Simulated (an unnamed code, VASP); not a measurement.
# Mo: results and run times by method

The system is a periodic cell of composition Mo. A run at the B3LYP level (1 atom, 6×6×6 k mesh) took 29 s in the unnamed code, on 2 threads of an Arm Neoverse V1.

Cell: 1 atom, edges of 2.785, 2.985 and 2.927 Å, angles of 59.8°, 54.7° and 58.9°, 16.27 Å³ per atom. Single points with forces and stress, computed with the unnamed code. Settings: no spin polarisation.

| Method | Basis | k mesh | Gap (eV) | Pressure (GPa) | Wall time | Hardware | Notes |
| --- | --- | --- | --- | --- | --- | --- | --- |
| PBE | PAW, 420 eV | 12×11×12 | none | −1.3 | 6.7 s | 1 thread, Intel Xeon at 2.3 GHz |  |
| r²SCAN | PAW, 500 eV | 7×6×7 | none | −4.6 | 6.9 s | 2 threads, Arm Neoverse V1 | also DOS and fields on a grid |
| B3LYP | PAW, 420 eV | 6×6×6 | none | 0.2 | 29 s | 2 threads, Arm Neoverse V1 | also fields on a grid |
| HSE06 | PAW, 420 eV | 7×6×7 | none | −8.5 | 24 s | 2 threads, Arm Neoverse V1 | also DOS |
| PBE0 | PAW, 420 eV | 7×6×7 | none | −8.6 | 34 s | 2 threads, Arm Neoverse V1 | also DOS |

No ratio to PBE is drawn for the higher levels, since the runs differ in hardware and settings.

Starting cell: 1 atom, space group Fm-3m, edges of 2.850 Å, angles of 60°, 16.36 Å³ per atom. Relaxations of cell and atoms, run with VASP 6.6.1. Settings: plane waves to 600 eV with PAW (Mo_sv); an 18×18×18 k mesh; no spin polarisation.

| Method | Relaxed volume (Å³/atom) | Gap (eV) |
| --- | --- | --- |
| PBE | 16.06 | none |
| r²SCAN | 15.91 | none |

The cell relaxes to 15.91 Å³ per atom with r²SCAN, against 16.06 with PBE.

The B3LYP run was launched with `dft run input.yaml --threads 2 --pin off --max-ram 5632MiB --backend cpu --events-out ev --progress --plain --runs-dir out`.

Times are wall-clock times, each measured once on a host shared with other jobs, which makes it rough. The times of the unnamed code are those of a development build of December 2026. The 6×6×6 mesh is coarse, and a denser one would cost more. The results hold for the settings shown, and need not be converged.
